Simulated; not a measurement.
# Timings for HfTi3O8: PBE, HSE06 and more

The system is a crystal of composition HfTi3O8. A run at the HSE06 level (12 atoms, 4×4×4 k mesh) finished in 2.3 min, on one NVIDIA H100 GPU and 2 threads of an AMD EPYC 7R13 (Zen 3). Every run below took under five minutes.

Cell: 12 atoms, space group P2, edges of 4.644, 4.974 and 5.570 Å, angles of 90°, 90° and 90.9°, 10.72 Å³ per atom. Single points with forces, stress and bands on a path, computed with an electronic-structure code. Settings: no spin polarisation. Hardware for each run: one NVIDIA H100 GPU and 2 threads of an AMD EPYC 7R13 (Zen 3).

| Method | Basis | k mesh | Gap (eV) | Pressure (GPa) | Largest force (eV/Å) | Wall time | Notes |
| --- | --- | --- | --- | --- | --- | --- | --- |
| PBE | PAW, 420 eV | 6×6×6 | 2.78 | 5.3 | 0.077 | 18 s |  |
| r²SCAN | PAW, 500 eV | 6×6×6 | 3.16 | 0.0 | 0.002 | 31 s | also fields on a grid |
| HSE06 | PAW, 420 eV | 4×4×4 | 4.38 | −1.9 | 0.243 | 2.3 min |  |
| PBE0 | PAW, 420 eV | 4×4×4 | 5.13 | −2.0 | 0.252 | 2.1 min |  |

No ratio to PBE is drawn for r²SCAN, HSE06 or PBE0, since the runs differ in settings.

Starting cell: 12 atoms, space group P2, edges of 4.675, 5.006 and 5.635 Å, angles of 90°, 90° and 90.8°, 10.99 Å³ per atom. Relaxation of cell and atoms, run with an electronic-structure code. Settings: plane waves to 500 eV with PAW; a 6×6×4 k mesh; no spin polarisation. r²SCAN took 37 s on one NVIDIA H100 GPU and 2 threads of an AMD EPYC 7R13 (Zen 3). Result: relaxed volume 10.72 Å³/atom, gap 3.16 eV.

Times are wall-clock times, each measured once on a host shared with other jobs, which makes it rough. Other jobs may have used the GPU too. The times of the program are those of a development build of December 2026. Gaps are read on the k mesh, which can miss the band edges. The results hold for the settings shown, and need not be converged.
